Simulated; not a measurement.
# The cost of calculations on HgIn

The system is a crystal of composition HgIn. A run at the r²SCAN level (2 atoms, 8×8×8 k mesh) finished in 6.0 s, on 2 threads of an Arm Neoverse V2. Every run below took under ten seconds.

Cell: 2 atoms, space group Fm-3m, edges of 4.340 Å, angles of 60°, 28.90 Å³ per atom. Single points with forces, stress and bands on a path, run with an electronic-structure code. Settings: an 8×8×8 k mesh; no spin polarisation. Hardware for each run: 2 threads of an Arm Neoverse V2.
- BLYP (plane waves to 420 eV with PAW; also fields on a grid): 2.6 s; no gap, pressure 3.7 GPa
- PBEsol (plane waves to 420 eV with PAW; also fields on a grid): 2.5 s; no gap, pressure −2.9 GPa
- r²SCAN (plane waves to 500 eV with PAW): 6.0 s; no gap, pressure −1.7 GPa

No ratio to BLYP is drawn for r²SCAN, since the runs differ in settings.

The r²SCAN run was launched with `dft run input.yaml --threads 2 --pin off --max-ram 5632MiB --backend cpu --events-out ev --progress --plain --runs-dir out`.

Each time is the wall time of a single run on a shared host, where other jobs can slow it. The times of the program are those of a development build of December 2026. Results belong to these settings; their convergence is not shown here.
